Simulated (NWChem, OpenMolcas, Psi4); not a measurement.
# Timings for CH4FGeN: PBE, CCSD(T) and more

CH4FGeN has 8 atoms, and is taken here with a charge of +1 and with spin multiplicity 2. A run at the CCSD(T)/6-31G* level (82 basis functions) finished in OpenMolcas, on 1 thread of an Intel Xeon 6975P-C (Granite Rapids).

Neighbour distances include: Ge–C 1.98 Å, C–F 1.35 Å, C–N 1.25 Å, Ge–H 1.53 Å. Single points, run with Psi4 1.11. Settings: 6-31G* (82 functions); unrestricted.

| Method | Energy (hartree) | Correlation energy (hartree) | Wall time | Hardware | Notes |
| --- | --- | --- | --- | --- | --- |
| PBE | −2270.88880 | – | 25 s | 1 thread, Intel Xeon Platinum 8488C (Sapphire Rapids) | also forces |
| revPBE | −2271.19902 | – | 23 s | 1 thread, Intel Xeon Platinum 8488C (Sapphire Rapids) |  |
| TPSS | −2271.41397 | – | 51 s | 1 thread, Intel Xeon Platinum 8488C (Sapphire Rapids) |  |
| r²SCAN | −2271.29779 | – | 56 s | 1 thread, Intel Xeon Platinum 8488C (Sapphire Rapids) | also forces |
| HF | −2268.77213 | – | 8.4 s | 1 thread, AMD EPYC 7R43 (Zen 3) | also forces |
| B3LYP | −2271.45079 | – | 27 s | 1 thread, Intel Xeon Platinum 8488C (Sapphire Rapids) |  |
| HSE06 | −2270.94926 | – | 41 s | 1 thread, Intel Xeon 6975P-C (Granite Rapids) |  |
| ωB97M-V | −2271.21959 | – | 3.5 min | 1 thread, Intel Xeon Platinum 8488C (Sapphire Rapids) |  |
| B2PLYP | −2270.85073 | – | 19 s | 1 thread, Intel Xeon 6975P-C (Granite Rapids) | 12 frozen orbitals; density fitting for correlation |
| MP2 | −2269.43064 | −0.65852 | 6.6 s | 1 thread, AMD EPYC 7R43 (Zen 3) | 12 frozen orbitals |
| MP3 | −2269.43286 | −0.66073 | 8.1 s | 1 thread, Intel Xeon 6975P-C (Granite Rapids) | 12 frozen orbitals |
| CCSD | −2269.46122 | −0.68909 | 65 s | 1 thread, AMD EPYC 7R43 (Zen 3) | 12 frozen orbitals |

At the same numerical settings on the same kind of machine, TPSS took about 2.2 times as long as revPBE. No ratio to revPBE is drawn for the other higher levels, because of different hardware or settings or possibly different loads on the hosts. MP2 gives 96 % of the correlation energy of CCSD. The T1 diagnostic reaches 0.045, so coupled cluster is less dependable here than usual.

The geometry is the same as above. Single points, run with OpenMolcas 26.06. Settings: 6-31G* (82 functions). Hardware for each run: 1 thread of an Intel Xeon 6975P-C (Granite Rapids).

| Method | Energy (hartree) | Notes |
| --- | --- | --- |
| PBE | −2270.88879 | unrestricted |
| r²SCAN | −2271.29799 | unrestricted |
| HF | −2268.77213 | unrestricted |
| PBE0 | −2270.93756 | unrestricted |
| CCSD(T) | −2269.48172 | 12 frozen orbitals; restricted open-shell |

The geometry is the same as above. Single points, computed with NWChem 7.3.0. Settings: unrestricted. Hardware for each run: 1 thread of an Intel Xeon 6975P-C (Granite Rapids).

| Method | Basis | Energy (hartree) | Correlation energy (hartree) | Notes |
| --- | --- | --- | --- | --- |
| PBE | 6-31G* (82 functions) | −2270.88880 | – |  |
| HF | 6-31G* (82 functions) | −2268.77213 | – |  |
| B3LYP | 6-31G* (88 functions) | −2271.45869 | – | Cartesian functions |
| MP2 | 6-31G* (82 functions) | −2269.43064 | −0.65852 | 12 frozen orbitals |

No ratio to PBE is drawn for B3LYP or MP2, since the runs differ in settings.

The CCSD(T) run was launched with `pymolcas test.input > test.log`.

Each time is the wall time of a single run on a host shared with other jobs, which makes it rough. The results hold for the settings shown, and need not be converged.
